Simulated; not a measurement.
# The cost of calculations on C2H9ClGaP

C2H9ClGaP (SMILES [CH3][Ga-]([CH3])([PH3+])[Cl]) has 14 atoms, and is taken here as neutral and with spin multiplicity 1. A run at the CCSD(T)/def2-SVP level (141 basis functions) needed 23 s, on 4 threads of an Arm Neoverse V2. Every run below took under a minute.

Neighbour distances include: Ga–Cl 2.23 Å, Ga–P 2.59 Å, Ga–C 1.97 Å, P–H 1.41 Å. Single points, run with an electronic-structure code. Each one ran with 4 threads of an Arm Neoverse V2.

| Method | Basis | Energy (hartree) | Correlation energy (hartree) | HOMO–LUMO gap (eV) | Dipole (D) | Wall time | Notes |
| --- | --- | --- | --- | --- | --- | --- | --- |
| LDA | def2-TZVPP (320 functions) | −2801.57704 | – | 5.08 | – | 2.5 s |  |
| revPBE-D4 | def2-TZVPP (320 functions) | −2807.87207 | – | 5.07 | – | 4.1 s |  |
| B97M-V | def2-TZVPP (320 functions) | −2807.58382 | – | 5.50 | – | 20 s |  |
| r²SCAN-D4 | def2-TZVPP (320 functions) | −2808.04389 | – | 5.60 | 4.29 | 10 s | also forces |
| HSE06-D4 | def2-TZVPP (320 functions) | −2807.51031 | – | 6.42 | – | 8.5 s |  |
| LC-ωPBE | def2-TZVPP (320 functions) | −2807.63835 | – | 12.15 | – | 5.5 s |  |
| PBE0-D4 | def2-TZVPP (320 functions) | −2807.53197 | – | 7.20 | – | 8.0 s |  |
| B2PLYP | def2-TZVPP (320 functions) | −2807.45563 | – | – | – | 13 s | 21 frozen orbitals |
| MP2 | def2-TZVPP (320 functions) | −2805.54367 | −0.95748 | – | – | 8.5 s | 21 frozen orbitals |
| RPA@PBE | def2-TZVPP (320 functions) | −2806.12592 | −1.61741 | – | – | 12 s | 21 frozen orbitals |
| CCSD(T) | def2-SVP (141 functions) | −2804.83499 | −0.86222 | – | – | 23 s | 21 frozen orbitals |

At the same numerical settings on the same kind of machine, B2PLYP/def2-TZVPP took about 5.1 times as long as LDA/def2-TZVPP, MP2/def2-TZVPP about 3.5 times and RPA@PBE/def2-TZVPP about 4.7 times. No ratio to LDA/def2-TZVPP is drawn for r²SCAN-D4/def2-TZVPP or CCSD(T)/def2-SVP, since the runs differ in settings.

The CCSD(T)/def2-SVP run was launched with `dft run in.yaml --threads 4 --pin off --events-out ev --progress --plain --max-ram 11315MiB`.

Each time is the wall time of a single run on a host shared with other jobs, which makes it rough. The times of the program are those of a development build of December 2026. Unless noted, its times include a search for a lower state from other starts. The results hold for the settings shown, and need not be converged.
